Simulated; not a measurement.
# What PBE and r²SCAN cost for W2O5

The system is a crystal of composition W2O5. A relaxation of cell and atoms at the r²SCAN level (14 atoms, 4×2×6 k mesh) needed 5.0 min, on 1 thread of an AMD EPYC 9R45 (Zen 5).

Starting cell: 14 atoms, space group Pba2, edges of 5.928, 10.339 and 3.690 Å, angles of 90°, 16.16 Å³ per atom. Relaxations of cell and atoms, computed with an electronic-structure code. Settings: a 4×2×6 k mesh; no spin polarisation.

| Method | Basis | Relaxed volume (Å³/atom) | Gap (eV) | Wall time | Hardware |
| --- | --- | --- | --- | --- | --- |
| PBE | PAW, 420 eV | 17.32 | none | 17 min | 1 thread, Arm Neoverse N1 |
| r²SCAN | PAW, 500 eV | 16.62 | none | 5.0 min | 1 thread, AMD EPYC 9R45 (Zen 5) |

No ratio is drawn from the two times, since the runs differ in hardware and settings.

The r²SCAN run was launched with `dft run input.yaml --threads 1 --pin off --max-ram 3072MiB --backend cpu --events-out ev --progress --plain --runs-dir out`.

Times are wall-clock times, each measured once on a shared host, where other jobs can slow it. The program was a development build of December 2026, and later builds may differ in speed. The results hold for the settings shown, and need not be converged.
